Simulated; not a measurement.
# What PBE and HSE06 cost for ScB63N64

The system is a supercell of composition ScB63N64 with a charge of +1 per cell. A run at the HSE06 level (128 atoms, 1×1×1 shifted k mesh) needed 51 s, on one NVIDIA H100 GPU and 4 threads of an AMD EPYC 7R13 (Zen 3), building on an earlier run. Every run below took under a minute.

Cell: 128 atoms, edges of 10.251 Å, angles of 60°, 5.95 Å³ per atom. Single points with forces, computed with an electronic-structure code. Settings: spin-polarised; total moment held. Each run used one NVIDIA H100 GPU and 4 threads of an AMD EPYC 7R13 (Zen 3).
- PBE (plane waves to 420 eV with PAW (an earlier set); 2×2×2 shifted mesh; started from an earlier run; also populations, field gradients and analysis of states): 22 s; no gap, largest force 0.222 eV/Å, net moment 1.00 μB
- r²SCAN (plane waves to 500 eV with PAW (an earlier set); 1×1×1 shifted mesh): 5.4 s; gap 0.12 eV, largest force 0.093 eV/Å, net moment 1.00 μB
- HSE06 (plane waves to 420 eV with PAW (an earlier set); 1×1×1 shifted mesh; started from an earlier run; also populations, field gradients and analysis of states): 51 s; gap 0.45 eV, largest force 0.363 eV/Å, net moment 1.00 μB

No ratio to PBE is drawn for r²SCAN or HSE06, since the runs differ in settings. At one k point in this cell, the results of HSE06 may be off.

Times are wall-clock times, each measured once on a shared host, where other jobs can slow it. Other jobs may have used the GPU too. The program was a development build of December 2026, and later builds may differ in speed. With spin, its times can include a search for a lower state. Gaps lie between the cell's highest filled and lowest empty level on the k mesh. The 1×1×1 mesh is coarse, and a denser one would cost more. The results hold for the settings shown, and need not be converged.
